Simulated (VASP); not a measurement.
# Timings for AcSe2: PBE, HSE06 and more

The system is a crystal of composition AcSe2. A run at the HSE06 level (3 atoms, 6×6×6 k mesh) needed 35 min in VASP, with 4 MPI ranks on an Intel Xeon Platinum 8375C (Ice Lake).

Cell: 3 atoms, space group Fm-3m, edges of 5.204 Å, angles of 60°, 33.22 Å³ per atom. Single points, run with VASP 6.6.1. Settings: no spin polarisation.
- PBE (plane waves to 500 eV with PAW (Ac, Se); 8×8×8 mesh): 45 s with 1 MPI rank on an AMD EPYC (Zen 5); no gap, pressure 0.0 GPa
- r²SCAN (plane waves to 800 eV with PAW (Ac, Se); 8×8×8 mesh): 9.2 min with 1 MPI rank on an AMD EPYC (Zen 3); no gap, pressure −0.2 GPa
- HSE06 (plane waves to 400 eV with PAW (Ac, Se); 6×6×6 mesh): 35 min with 4 MPI ranks on an Intel Xeon Platinum 8375C (Ice Lake); no gap, pressure −0.8 GPa

No ratio to PBE is drawn for r²SCAN or HSE06, since the runs differ in hardware and settings. The times of r²SCAN and HSE06 include a first step with PBE, which took 2.0 min and 12 s.

Each step of the HSE06 run was launched with `mpirun -np 4 vasp_std > vasp.out`.

Each time is the wall time of a single run on a host shared with other jobs, which makes it rough. The results hold for the settings shown, and need not be converged.
